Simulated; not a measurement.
# CH3GeLiSn: results and run times by method

CH3GeLiSn has 7 atoms, and is taken here as neutral and with spin multiplicity 1. A run at the r²SCAN-D4/def2-SVP level (96 basis functions) needed 2.2 s, on 2 threads of an Arm Neoverse V1. Every run below took under ten seconds.

Neighbour distances include: Sn–Ge 3.09 Å, Sn–C 2.21 Å, Li–Sn 2.84 Å, Ge–C 1.79 Å. Single points, run with an electronic-structure code. Each one ran with 2 threads of an Arm Neoverse V1.

| Method | Basis | Energy (hartree) | Wall time | Notes |
| --- | --- | --- | --- | --- |
| r²SCAN-D4 | def2-SVP (96 functions) | −2338.41097 | 2.2 s | no search from other starts; core potential |
| HF | STO-3G (58 functions) | −8061.41241 | 0.83 s |  |

No ratio is drawn from the two times, since the runs differ in settings.

The r²SCAN-D4/def2-SVP run was launched with `dft run input.yaml --threads 2 --pin off --max-ram 4350MiB --events-out events.jsonl --progress --plain --runs-dir runs`.

Each time is the wall time of a single run on a shared host, where other jobs can slow it. The program was a development build of December 2026, and later builds may differ in speed. Unless noted, its times include a search for a lower state from other starts. The results hold for the settings shown, and need not be converged.
